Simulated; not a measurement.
# TiS2 at 3 levels of theory: results, times and hardware

TiS2 has 3 atoms, and is taken here as neutral and with spin multiplicity 3, which need not be its ground state. A run at the PBE0-D4/def2-TZVP level (119 basis functions) finished in 5.5 s, on 4 threads of an Intel Xeon Platinum 8375C (Ice Lake). Every run below took under ten seconds.

Neighbour distances: Ti–S 2.29 Å, S–S 2.00 Å. Single points, computed with an electronic-structure code. Settings: def2-TZVP (119 functions); unrestricted; no search from other starts. Hardware for each run: 4 threads of an Intel Xeon Platinum 8375C (Ice Lake).

| Method | Energy (hartree) | Wall time | Notes |
| --- | --- | --- | --- |
| PBE-D4 | −1645.32573 | 3.6 s | started from an earlier run |
| r²SCAN-D4 | −1645.79451 | 7.0 s | started from an earlier run |
| PBE0-D4 | −1645.39822 | 5.5 s |  |

No ratio to PBE-D4 is drawn for r²SCAN-D4 or PBE0-D4, because of different settings or a start from an earlier run.

The PBE0-D4 run was launched with `dft run in.yaml --threads 4 --pin off --events-out ev --progress --plain --max-ram 3916MiB`.

Times are wall-clock times, each measured once on a host shared with other jobs, which makes it rough. The times of the program are those of a development build of December 2026. The results hold for the settings shown, and need not be converged.
